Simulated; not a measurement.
# C2H6F at 2 levels of theory: results, times and hardware

C2H6F has 9 atoms, and is taken here as neutral and with spin multiplicity 2. A geometry optimisation at the B3LYP-D4/def2-SVP level (72 basis functions) finished in 4.6 s, on 2 threads of an AMD EPYC 9R45 (Zen 5).

Neighbour distances at the start: C–F 1.33 Å, C–H 1.09 to 1.10 Å. No bond of normal length joins CH4 and CH2F, which come within 2.37 Å. Geometry optimisation, run with an electronic-structure code. Settings: def2-SVP (72 functions); unrestricted. B3LYP-D4 took 4.6 s on 2 threads of an AMD EPYC 9R45 (Zen 5). Result: energy −179.45638 hartree, dipole 1.26 D.

Neighbour distances at the start: C–F 1.33 Å, C–H 1.09 to 1.10 Å. No bond of normal length joins CH4 and CH2F, which come within 2.38 Å. Geometry optimisation, run with an electronic-structure code. Settings: def2-SVP (72 functions); unrestricted. PBE0 took 19 s on 2 threads of an AMD EPYC 7B13 (Zen 3). Result: energy −179.24864 hartree, dipole 1.32 D.

The B3LYP-D4 run was launched with `dft run input.yaml --threads 2 --pin off --max-ram 3072MiB --backend cpu --events-out ev --progress --plain --runs-dir out`.

Times are wall-clock times, each measured once on a host shared with other jobs, which makes it rough. The program was a development build of December 2026, and later builds may differ in speed. Unless noted, its times include a search for a lower state from other starts. The results hold for the settings shown, and need not be converged.
